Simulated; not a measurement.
# How long does CCSD(T) take for CH6O3Si?

CH6O3Si (SMILES OC(O)(O)[SiH3]) has 11 atoms, and is taken here as neutral and with spin multiplicity 1. A run at the CCSD(T)/def2-TZVPP level (250 basis functions) finished in 40 s, on 4 threads of an Intel Xeon 6975P-C (Granite Rapids). Every run below took under a minute.

Neighbour distances: Si–C 1.93 Å, C–O 1.38 to 1.41 Å, Si–H 1.48 to 1.49 Å, O–H 0.96 to 0.97 Å. Single points, run with an electronic-structure code. Each one ran with 4 threads of an Intel Xeon 6975P-C (Granite Rapids).

| Method | Basis | Energy (hartree) | Correlation energy (hartree) | HOMO–LUMO gap (eV) | Dipole (D) | Wall time | Notes |
| --- | --- | --- | --- | --- | --- | --- | --- |
| PBE-D4 | def2-TZVPP (250 functions) | −556.56494 | – | 6.00 | 1.33 | 1.4 s | also forces |
| r²SCAN-D4 | def2-TZVPP (250 functions) | −556.83980 | – | 6.77 | 1.33 | 2.1 s | also forces |
| PBE0-D4 | def2-TZVPP (250 functions) | −556.59490 | – | 8.26 | – | 1.4 s |  |
| ωB97M-V | def2-TZVPP (250 functions) | −556.88909 | – | 12.10 | 1.30 | 4.7 s | also forces |
| ωB97X-V | def2-TZVPP (250 functions) | −556.86615 | – | 12.59 | – | 3.4 s |  |
| B2PLYP | def2-TZVPP (250 functions) | −556.69455 | – | – | – | 2.8 s | 9 frozen orbitals |
| MP2 | def2-QZVPP (478 functions) | −556.11620 | −1.09510 | – | – | 12 s | 9 frozen orbitals |
| CCSD(T) | def2-TZVPP (250 functions) | −556.08524 | −1.08547 | – | – | 40 s | 9 frozen orbitals |

At the same numerical settings on the same kind of machine, r²SCAN-D4/def2-TZVPP took about 1.6 times as long as PBE-D4/def2-TZVPP, and ωB97M-V/def2-TZVPP about 3.5 times. No ratio to PBE-D4/def2-TZVPP is drawn for the other higher levels, since the runs differ in settings.

The CCSD(T)/def2-TZVPP run was launched with `dft run in.yaml --threads 4 --pin off --events-out ev --progress --plain --max-ram 10444MiB`.

Each time is the wall time of a single run on a host shared with other jobs, which makes it rough. The times of the program are those of a development build of December 2026. Unless noted, its times include a search for a lower state from other starts. Results belong to these settings; their convergence is not shown here.
